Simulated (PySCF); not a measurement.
# Timings for C6H6N2O2: CAM-B3LYP and PBE0

C6H6N2O2 (SMILES O=CNC=C1C=C1NC=O) has 16 atoms, and is taken here as neutral and with spin multiplicity 1. A TDDFT calculation at the PBE0/def2-SVPD level (254 basis functions) finished in 55 s in PySCF, on 1 thread of an Arm Neoverse V1. Every run below took under a minute.

Neighbour distances include: C–O 1.20 to 1.21 Å, C–N 1.35 to 1.40 Å, C–C 1.31 to 1.46 Å, N–H 1.01 Å. TDDFT calculations with polarisability, computed with PySCF 2.14.0 (with in-house routines). Settings: density fitting. Hardware for each run: 1 thread of an Arm Neoverse V1.
- CAM-B3LYP (ANO-RCC-VDZP, 170 functions; 1 singlet and 5 triplets; Tamm–Dancoff): 44 s; lowest singlet excitation 3.67 eV, HOMO–LUMO gap 6.24 eV
- PBE0 (def2-SVPD, 254 functions; 6 singlets and 2 triplets): 55 s; lowest singlet excitation 2.95 eV, HOMO–LUMO gap 3.82 eV

No ratio is drawn from the two times, since the runs differ in settings.

Times are wall-clock times, each measured once on a shared host, where other jobs can slow it. The results hold for the settings shown, and need not be converged.
